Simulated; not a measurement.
# SrSnN2 at 2 levels of theory: results, times and hardware

The system is a crystal of composition SrSnN2. A run at the HSE06 level (4 atoms, 4×4×2 k mesh) finished in 20 s, on 4 threads of an Arm Neoverse V1.

Cell: 4 atoms, space group P4/mmm, edges of 3.535, 3.535 and 4.957 Å, angles of 90°, 15.49 Å³ per atom. Single points with forces and stress, run with an electronic-structure code. Settings: plane waves to 420 eV with PAW; no spin polarisation. Each run used 4 threads of an Arm Neoverse V1.

| Method | k mesh | Gap (eV) | Pressure (GPa) | Wall time |
| --- | --- | --- | --- | --- |
| PBE | 6×6×4 | none | 2.9 | 0.74 s |
| HSE06 | 4×4×2 | none | −1.7 | 20 s |

No cost ratio is given, since the runs differ in settings.

The HSE06 run was launched with `dft run input.yaml --threads 4 --pin off --max-ram 3686MiB --backend cpu --events-out ev --progress --plain --runs-dir out`.

Times are wall-clock times, each measured once on a host shared with other jobs, which makes it rough. The times of the program are those of a development build of December 2026. The 4×4×2 mesh is coarse, and a denser one would cost more. The results hold for the settings shown, and need not be converged.
